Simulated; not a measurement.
# How long does PBE0 take for CH5F2Si2?

CH5F2Si2 has 10 atoms, and is taken here with a charge of +1 and with spin multiplicity 3, which need not be its ground state. A run at the PBE0/def2-TZVPD level (248 basis functions) needed 31 s, on 2 threads of an Intel Xeon Platinum 8375C (Ice Lake). Every run below took under a minute.

Neighbour distances include: Si–Si 2.70 Å, Si–F 1.59 to 1.84 Å, Si–C 1.85 to 1.87 Å, Si–H 1.47 Å. Single point, run with an electronic-structure code. Settings: def2-TZVPD (248 functions); unrestricted. PBE0 took 31 s on 2 threads of an Intel Xeon Platinum 8375C (Ice Lake). Result: energy −819.04905 hartree.

Another geometry was used too. Neighbour distances include: Si–Si 2.70 Å, Si–F 1.59 to 1.85 Å, Si–C 1.85 to 1.87 Å, Si–H 1.47 Å. Single point, computed with an electronic-structure code. Settings: def2-SVP (103 functions); unrestricted; no search from other starts. r²SCAN-D4 took 4.8 s on 2 threads of an Intel Xeon Platinum 8375C (Ice Lake). Result: energy −818.87096 hartree.

The PBE0/def2-TZVPD run was launched with `dft run input.yaml --threads 2 --pin off --max-ram 4350MiB --events-out events.jsonl --progress --plain --runs-dir runs`.

Each time is the wall time of a single run on a shared host, where other jobs can slow it. The times of the program are those of a development build of December 2026. Unless noted, its times include a search for a lower state from other starts. The results hold for the settings shown, and need not be converged.
